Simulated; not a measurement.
# The cost of calculations on C3H11GaSSi

C3H11GaSSi (SMILES CCC([SiH3])[S][GaH2]) has 17 atoms, and is taken here as neutral and with spin multiplicity 1. A run at the CCSD(T)/def2-SVP level (165 basis functions) needed 53 s, on 4 threads of an Arm Neoverse V1. Every run below took under a minute.

Neighbour distances include: Ga–S 2.21 Å, C–S 1.87 Å, Si–C 1.91 Å, C–C 1.53 to 1.54 Å. Single points, computed with an electronic-structure code. Hardware for each run: 4 threads of an Arm Neoverse V1.

| Method | Basis | Energy (hartree) | Correlation energy (hartree) | Wall time | Notes |
| --- | --- | --- | --- | --- | --- |
| MP2 | def2-TZVPP (379 functions) | −2730.86694 | −1.06551 | 14 s | 22 frozen orbitals |
| CCSD(T) | def2-SVP (165 functions) | −2730.17426 | −0.98860 | 53 s | 22 frozen orbitals |

No cost ratio is given, since the runs differ in settings.

Another geometry was used too. Neighbour distances include: Ga–S 2.21 Å, C–S 1.85 Å, Si–C 1.91 Å, C–C 1.52 Å. Single point, run with an electronic-structure code. Settings: def2-SVP (165 functions); no search from other starts. r²SCAN-D4 took 2.9 s on 4 threads of an Arm Neoverse V1. Result: energy −2732.80055 hartree.

The CCSD(T)/def2-SVP run was launched with `dft run input.yaml --threads 4 --pin off --max-ram 7830MiB --events-out events.jsonl --progress --plain --runs-dir runs`.

Times are wall-clock times, each measured once on a shared host, where other jobs can slow it. The program was a development build of December 2026, and later builds may differ in speed. Unless noted, its times include a search for a lower state from other starts. The results hold for the settings shown, and need not be converged.
